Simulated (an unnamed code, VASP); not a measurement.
# What r²SCAN cost for NaGaI4

The system is a crystal of composition NaGaI4. A relaxation of cell and atoms at the r²SCAN+rVV10 level (6 atoms, 4×4×4 k mesh) needed 2.0 h in VASP, with 1 MPI rank on an AMD EPYC (Zen 5).

Starting cell: 6 atoms, space group I-4, edges of 7.232 Å, angles of 120.1°, 120.1° and 89.9°, 44.53 Å³ per atom. Relaxation of cell and atoms, computed with VASP 6.6.1. Settings: plane waves to 550 eV with PAW (Ga_d, I, Na_pv); a 4×4×4 k mesh; no spin polarisation. r²SCAN+rVV10 took 2.0 h with 1 MPI rank on an AMD EPYC (Zen 5). Result: relaxed volume 43.66 Å³/atom, gap 3.08 eV.

The time of r²SCAN+rVV10 includes a first relaxation with PBE, which took 31 min.

Starting cell: 6 atoms, space group I-4, edges of 7.148 Å, angles of 123.8°, 123.8° and 83.5°, 40.26 Å³ per atom. Relaxation of cell and atoms, run with the unnamed code. Settings: plane waves to 420 eV with PAW; a 4×4×4 k mesh; no spin polarisation; PBEsol. Result: relaxed volume 44.53 Å³/atom, gap 2.79 eV.

Each step of the r²SCAN+rVV10 run was launched with `mpirun -np 1 vasp_std > vasp.out`.

Each time is the wall time of a single run on a host shared with other jobs, which makes it rough. Gaps are read on the k mesh, which can miss the band edges. Results belong to these settings; their convergence is not shown here.
